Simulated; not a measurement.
# CMgOP: results and run times by method

CMgOP (SMILES O=C=[P][Mg]) has 4 atoms, and is taken here as neutral and with spin multiplicity 2. A run at the CCSD(T)/def2-SVP level (64 basis functions) took 22 s, on 1 thread of an AMD EPYC (Zen 3). Every run below took under a minute.

Neighbour distances: Mg–P 2.52 Å, C–P 1.67 Å, C–O 1.18 Å. Single points, computed with an electronic-structure code. Settings: unrestricted. Each one ran with 1 thread of an AMD EPYC (Zen 3).

| Method | Basis | Energy (hartree) | Correlation energy (hartree) | Dipole (D) | Wall time | Notes |
| --- | --- | --- | --- | --- | --- | --- |
| PBE0 | def2-TZVPD (155 functions) | −654.44991 | – | 3.51 | 30 s | also forces |
| MP2 | def2-TZVPP (136 functions) | −653.83457 | −0.70623 | – | 25 s | 8 frozen orbitals |
| CCSD(T) | def2-SVP (64 functions) | −653.27436 | −0.47486 | – | 22 s | 8 frozen orbitals |

No ratio to PBE0/def2-TZVPD is drawn for MP2/def2-TZVPP or CCSD(T)/def2-SVP, since the runs differ in settings.

The CCSD(T)/def2-SVP run was launched with `dft run input.yaml --threads 1 --pin off --max-ram 2610MiB --events-out events.jsonl --progress --plain --runs-dir runs`.

Times are wall-clock times, each measured once on a shared host, where other jobs can slow it. The times of the program are those of a development build of December 2026. Unless noted, its times include a search for a lower state from other starts. Results belong to these settings; their convergence is not shown here.
